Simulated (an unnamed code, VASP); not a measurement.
# What PBE cost for CuCl2

The system is a crystal of composition CuCl2.

Cell: 3 atoms, space group R-3m, edges of 6.893 Å, angles of 29.7°, 23.78 Å³ per atom. Single points with forces, stress and populations, run with VASP 6.6.1. Settings: plane waves to 520 eV with PAW (Cl, Cu); spin-polarised. Each one ran with 1 MPI rank on an AMD EPYC 7R13 (Zen 3).

| Method | k mesh | Gap (eV) | Pressure (GPa) | Largest force (eV/Å) | Net moment (μB) | Wall time | Notes |
| --- | --- | --- | --- | --- | --- | --- | --- |
| PBE | 6×6×6 | none | −0.3 | 0.031 | 1.00 | 6.2 min | also fields on a grid |
| revPBE | 3×3×3 | none | 1.6 | 0.035 | 1.00 | 1.7 min |  |

No ratio is drawn from the two times, since the runs differ in settings. A busy host probably lengthened the runs of PBE and revPBE.

Another cell: 3 atoms, space group R-3m, edges of 3.537, 3.537 and 6.893 Å, angles of 75.1°, 75.1° and 60°, 23.78 Å³ per atom. Single point with forces, stress, Bader charges, populations and fields on a grid, run with the unnamed code. Settings: plane waves to 500 eV with PAW; a 9×9×10 k mesh; spin-polarised. r²SCAN result: no gap, pressure −1.7 GPa, largest force 0.178 eV/Å, net moment 1.00 μB.

The r²SCAN run was launched with `dft run input.yaml --threads 2 --pin off --max-ram 4096MiB --backend cpu --events-out ev --progress --plain --runs-dir out`.

Times are wall-clock times, each measured once on a shared host, where other jobs can slow it. The unnamed code was a development build of December 2026. The 3×3×3 mesh is coarse, and a denser one would cost more. Results belong to these settings; their convergence is not shown here.
